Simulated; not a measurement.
# How long does r²SCAN take for Si6C?

The system is a crystal of composition Si6C. A run at the r²SCAN level (14 atoms, 12×12×12 k mesh) finished in 2.3 min, on 1 thread of an Intel Xeon 6975P-C (Granite Rapids). Every run below took under five minutes.

Cell: 14 atoms, space group I4_1/amd, edges of 18.409 Å, angles of 168.7°, 168.7° and 16.1°, 17.21 Å³ per atom. Single points with forces and stress, run with an electronic-structure code. Settings: a 12×12×12 k mesh; no spin polarisation. Each one ran with 1 thread of an Intel Xeon 6975P-C (Granite Rapids).

| Method | Basis | Gap (eV) | Pressure (GPa) | Largest force (eV/Å) | Wall time | Notes |
| --- | --- | --- | --- | --- | --- | --- |
| PBE | PAW, 420 eV | none | 0.0 | 0.009 | 4.6 min | also bands on a path, DOS, populations and fields on a grid |
| r²SCAN | PAW, 500 eV | none | −1.5 | 0.172 | 2.3 min |  |

No ratio is drawn from the two times, since the runs differ in settings.

The r²SCAN run was launched with `dft run input.yaml --threads 1 --pin off --max-ram 2560MiB --backend cpu --events-out ev --progress --plain --runs-dir out`.

Times are wall-clock times, each measured once on a shared host, where other jobs can slow it. The program was a development build of December 2026, and later builds may differ in speed. Results belong to these settings; their convergence is not shown here.
